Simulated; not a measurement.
# The cost of calculations on Li9H8

Li9H8 has 17 atoms, and is taken here with a charge of +1 and with spin multiplicity 3, which need not be its ground state. A run at the PBE0-D4/def2-TZVP level (174 basis functions) took 9.0 s, on 4 threads of an Arm Neoverse V1.

Neighbour distances: Li–Li 2.50 to 3.19 Å, Li–H 1.72 to 1.98 Å. Single points, run with an electronic-structure code. Settings: def2-TZVP (174 functions); unrestricted; no search from other starts. Each run used 4 threads of an Arm Neoverse V1.

| Method | Energy (hartree) | Wall time | Notes |
| --- | --- | --- | --- |
| PBE-D4 | −72.08961 | 4.9 s | started from an earlier run |
| r²SCAN-D4 | −72.26275 | 10 s | started from an earlier run |
| PBE0-D4 | −72.12212 | 9.0 s |  |

No ratio to PBE-D4 is drawn for r²SCAN-D4 or PBE0-D4, because of different settings or a start from an earlier run.

The PBE0-D4 run was launched with `dft run in.yaml --threads 4 --pin off --events-out ev --progress --plain --max-ram 3916MiB`.

Times are wall-clock times, each measured once on a host shared with other jobs, which makes it rough. The times of the program are those of a development build of December 2026. Results belong to these settings; their convergence is not shown here.
